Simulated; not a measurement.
# CH5GaOS: results and run times by method

CH5GaOS has 9 atoms, and is taken here with a charge of −1 and with spin multiplicity 2. A run at the B2PLYP/x2c-TZVPPall level (222 basis functions) took 34 s, on 4 threads of an AMD EPYC 7R13 (Zen 3). Every run below took under a minute.

Neighbour distances include: Ga–O 1.79 Å, Ga–C 1.96 Å, C–S 1.83 Å, Ga–H 1.56 Å. Single point, computed with an electronic-structure code. Settings: def2-SVPD (148 functions); restricted open-shell; density fitting. B3LYP-D3(BJ)-ATM took 13 s on 4 threads of an AMD EPYC 7R13 (Zen 3). Result: energy −2439.02148 hartree.

Another geometry was used too. Neighbour distances include: Ga–S 2.76 Å, Ga–O 1.72 Å, Ga–C 1.88 Å, C–S 1.75 Å. The geometry need not be a minimum. Single point with forces, run with an electronic-structure code. Settings: x2c-TZVPPall (222 functions); unrestricted. B2PLYP (16 frozen orbitals) took 34 s on 4 threads of an AMD EPYC 7R13 (Zen 3). Result: energy −2458.98386 hartree.

The B2PLYP/x2c-TZVPPall run was launched with `dft run in.yaml --threads 4 --pin off --events-out ev --progress --plain --max-ram 10444MiB`.

Times are wall-clock times, each measured once on a shared host, where other jobs can slow it. The program was a development build of December 2026, and later builds may differ in speed. Unless noted, its times include a search for a lower state from other starts. The results hold for the settings shown, and need not be converged.
